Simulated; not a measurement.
What PBE and PBE0 cost for W4Si5

W4Si5 has 9 atoms, and is taken here as neutral and with spin multiplicity 5, which need not be its ground state. A run at the PBE0-D4/def2-TZVP level (345 basis functions) took 3.5 min, on 4 threads of an Intel Xeon at 2.5 GHz, building on an earlier run.

Neighbour distances: W–W 2.41 to 3.49 Å, W–Si 2.55 to 3.20 Å, Si–Si 2.33 to 2.63 Å. Single points, run with an electronic-structure code. Settings: def2-TZVP (345 functions); unrestricted; no search from other starts; core potential; started from an earlier run. Each run used 4 threads of an Intel Xeon at 2.5 GHz.

Method     Energy (hartree)  Wall time
PBE-D4     −1715.42784       51 s
r²SCAN-D4  −1715.92227       2.3 min
PBE0-D4    −1715.26396       3.5 min

No ratio to PBE-D4 is drawn for r²SCAN-D4 or PBE0-D4, because of a start from an earlier run.

The PBE0-D4 run was launched with:
    dft run in.yaml --threads 4 --pin off --events-out ev --progress --plain --max-ram 6963MiB

Times are wall-clock times, each measured once on a host shared with other jobs, which makes it rough. The program was a development build of December 2026, and later builds may differ in speed. The results hold for the settings shown, and need not be converged.
